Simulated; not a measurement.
# What r²SCAN and CCSD(T) cost for C5H7FS

C5H7FS (SMILES CC1=CSCC1F) has 14 atoms, and is taken here as neutral and with spin multiplicity 1. A run at the CCSD(T)/def2-SVP level (137 basis functions) needed 28 s, on 4 threads of an Arm Neoverse V1.

Neighbour distances: C–S 1.75 to 1.84 Å, C–F 1.40 Å, C–C 1.35 to 1.53 Å, C–H 1.09 to 1.11 Å. Single points, computed with an electronic-structure code. Each run used 4 threads of an Arm Neoverse V1.
- MP2 (def2-TZVPP, 326 functions; 11 frozen orbitals): 9.9 s; energy −691.73639 hartree, correlation energy −1.24628 hartree
- CCSD(T) (def2-SVP, 137 functions; 11 frozen orbitals): 28 s; energy −691.09927 hartree, correlation energy −1.08817 hartree

No cost ratio is given, since the runs differ in settings.

Another geometry was used too. Neighbour distances: C–S 1.74 to 1.83 Å, C–F 1.39 Å, C–C 1.33 to 1.53 Å, C–H 1.07 to 1.10 Å. Single point, computed with an electronic-structure code. Settings: def2-SVP (137 functions); no search from other starts. r²SCAN-D4 took 1.9 s on 4 threads of an Arm Neoverse V1. Result: energy −692.23042 hartree.

The CCSD(T)/def2-SVP run was launched with `dft run input.yaml --threads 4 --pin off --max-ram 7830MiB --events-out events.jsonl --progress --plain --runs-dir runs`.

Each time is the wall time of a single run on a host shared with other jobs, which makes it rough. The program was a development build of December 2026, and later builds may differ in speed. Unless noted, its times include a search for a lower state from other starts. The results hold for the settings shown, and need not be converged.
